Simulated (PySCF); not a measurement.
# C9H10O2: results and run times by method

C9H10O2 (SMILES C=Cc1c(CC)occc1=O) has 21 atoms, and is taken here as neutral and with spin multiplicity 1. A run at the PBE0/6-31G* level (174 basis functions) took 24 s in PySCF, on 1 thread of an Intel Xeon Platinum 8375C (Ice Lake). Every run below took under a minute.

Neighbour distances: C–O 1.22 to 1.35 Å, C–C 1.33 to 1.53 Å, C–H 1.07 to 1.09 Å. NMR calculation, run with PySCF 2.14.0 (with in-house routines). Settings: 6-31G* (174 functions); density fitting. ωB97X-D took 53 s on 1 thread of an Intel Xeon Platinum 8375C (Ice Lake). Result: mean C shielding 86.1 ppm, mean H shielding 28.31 ppm, HOMO–LUMO gap 9.10 eV.

The geometry is the same as above. Single point, run with PySCF 2.14.0 (with in-house routines). Settings: 6-31G* (174 functions); density fitting. PBE0 took 24 s on 1 thread of an Intel Xeon Platinum 8375C (Ice Lake). Result: energy −498.80095 hartree, HOMO–LUMO gap 5.64 eV, dipole 4.05 D.

Each time is the wall time of a single run on a host shared with other jobs, which makes it rough. Results belong to these settings; their convergence is not shown here.
